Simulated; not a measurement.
# The cost of calculations on C2H3PSn

C2H3PSn (SMILES [CH]1=[Sn]2[CH2][P]12) has 7 atoms, and is taken here as neutral and with spin multiplicity 1. A run at the r²SCAN-D4/def2-SVP level (87 basis functions) needed 2.5 s, on 1 thread of an Arm Neoverse V2.

Neighbour distances: Sn–P 2.81 Å, Sn–C 2.14 to 2.28 Å, C–P 1.71 to 1.83 Å, C–H 1.09 Å. Single points, computed with an electronic-structure code. Each one ran with 1 thread of an Arm Neoverse V2.
- r²SCAN-D4 (def2-SVP, 87 functions; no search from other starts; core potential): 2.5 s; energy −633.45274 hartree
- HF (STO-3G, 49 functions): 0.62 s; energy −6376.67315 hartree

No ratio is drawn from the two times, since the runs differ in settings.

The r²SCAN-D4/def2-SVP run was launched with `dft run input.yaml --threads 1 --pin off --max-ram 2610MiB --events-out events.jsonl --progress --plain --runs-dir runs`.

Times are wall-clock times, each measured once on a host shared with other jobs, which makes it rough. The program was a development build of December 2026, and later builds may differ in speed. Unless noted, its times include a search for a lower state from other starts. The results hold for the settings shown, and need not be converged.
